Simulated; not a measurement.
# The cost of calculations on CsVN2

The system is a crystal of composition CsVN2. A run at the r²SCAN level (4 atoms, 12×12×12 k mesh) finished in 22 s, on 1 thread of an Intel Xeon Platinum 8488C (Sapphire Rapids).

Starting cell: 4 atoms, space group R-3m, edges of 6.990 Å, angles of 26°, 14.43 Å³ per atom. Relaxation of cell and atoms, computed with an electronic-structure code. Further output: populations and fields on a grid. Settings: plane waves to 420 eV with PAW; a 12×12×12 k mesh; spin-polarised. PBE took 2.6 min on 1 thread of an Intel Xeon Platinum 8488C (Sapphire Rapids). Result: relaxed volume 14.38 Å³/atom, no gap.

Another cell: 4 atoms, space group R-3m, edges of 7.006 Å, angles of 25.8°, 14.38 Å³ per atom. Single point with forces and stress, run with an electronic-structure code. Settings: plane waves to 500 eV with PAW; a 12×12×12 k mesh; no spin polarisation. r²SCAN took 22 s on 1 thread of an Intel Xeon Platinum 8488C (Sapphire Rapids). Result: no gap, pressure −1.8 GPa, largest force 0.184 eV/Å.

The r²SCAN run was launched with `dft run input.yaml --threads 1 --pin off --max-ram 2560MiB --backend cpu --events-out ev --progress --plain --runs-dir out`.

Times are wall-clock times, each measured once on a host shared with other jobs, which makes it rough. The times of the program are those of a development build of December 2026. With spin, its times can include a search for a lower state. Some runs may not have reached the lowest state. Results belong to these settings; their convergence is not shown here.
